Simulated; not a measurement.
# What r²SCAN and CCSD(T) cost for CH9ClSi4

CH9ClSi4 (SMILES Cl[SiH]1C[SiH2][SiH2][SiH2]1) has 15 atoms, and is taken here as neutral and with spin multiplicity 1. A run at the CCSD(T)/def2-SVP level (149 basis functions) took 19 s, on 4 threads of an Arm Neoverse V1. Every run below took under a minute.

Neighbour distances include: Si–Cl 2.10 Å, Si–Si 2.36 to 2.37 Å, Si–C 1.89 to 1.91 Å, Si–H 1.50 to 1.51 Å. Single points, computed with an electronic-structure code. Hardware for each run: 4 threads of an Arm Neoverse V1.
- MP2 (def2-TZVPP, 367 functions; 26 frozen orbitals): 12 s; energy −1659.32166 hartree, correlation energy −0.84880 hartree
- CCSD(T) (def2-SVP, 149 functions; 26 frozen orbitals): 19 s; energy −1658.63875 hartree, correlation energy −0.77751 hartree

No ratio is drawn from the two times, since the runs differ in settings.

Another geometry was used too. Neighbour distances include: Si–Cl 2.04 Å, Si–Si 2.33 to 2.34 Å, Si–C 1.92 Å, Si–H 1.47 Å. Single point, run with an electronic-structure code. Settings: def2-SVP (149 functions); no search from other starts. r²SCAN-D4 took 2.6 s on 4 threads of an Arm Neoverse V1. Result: energy −1661.05912 hartree.

The CCSD(T)/def2-SVP run was launched with `dft run input.yaml --threads 4 --pin off --max-ram 7830MiB --events-out events.jsonl --progress --plain --runs-dir runs`.

Each time is the wall time of a single run on a shared host, where other jobs can slow it. The program was a development build of December 2026, and later builds may differ in speed. Unless noted, its times include a search for a lower state from other starts. Results belong to these settings; their convergence is not shown here.
